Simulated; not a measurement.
# How long does CCSD(T) take for C4H5ClO2Si?

C4H5ClO2Si (SMILES CC#C[SiH](Cl)OC=O) has 13 atoms, and is taken here as neutral and with spin multiplicity 1. A run at the CCSD(T)/def2-SVP level (145 basis functions) needed 16 s, on 2 threads of an AMD EPYC 9R45 (Zen 5). Every run below took under a minute.

Neighbour distances include: Si–Cl 2.07 Å, Si–O 1.71 Å, Si–C 1.81 Å, C–O 1.20 to 1.34 Å. Single points, computed with an electronic-structure code. Each run used 2 threads of an AMD EPYC 9R45 (Zen 5).

| Method | Basis | Energy (hartree) | Correlation energy (hartree) | Wall time | Notes |
| --- | --- | --- | --- | --- | --- |
| MP2 | def2-TZVPP (340 functions) | −1054.14867 | −1.38527 | 6.0 s | 16 frozen orbitals |
| CCSD(T) | def2-SVP (145 functions) | −1053.32604 | −1.18637 | 16 s | 16 frozen orbitals |

No ratio is drawn from the two times, since the runs differ in settings.

Another geometry was used too. Neighbour distances include: Si–Cl 2.00 Å, Si–O 1.68 Å, Si–C 1.84 Å, C–O 1.19 to 1.31 Å. Single point, computed with an electronic-structure code. Settings: def2-SVP (145 functions); no search from other starts. r²SCAN-D4 took 1.4 s on 2 threads of an AMD EPYC 9R45 (Zen 5). Result: energy −1054.93960 hartree.

The CCSD(T)/def2-SVP run was launched with `dft run input.yaml --threads 2 --pin off --max-ram 5220MiB --events-out events.jsonl --progress --plain --runs-dir runs`.

Times are wall-clock times, each measured once on a host shared with other jobs, which makes it rough. The times of the program are those of a development build of December 2026. Unless noted, its times include a search for a lower state from other starts. Results belong to these settings; their convergence is not shown here.
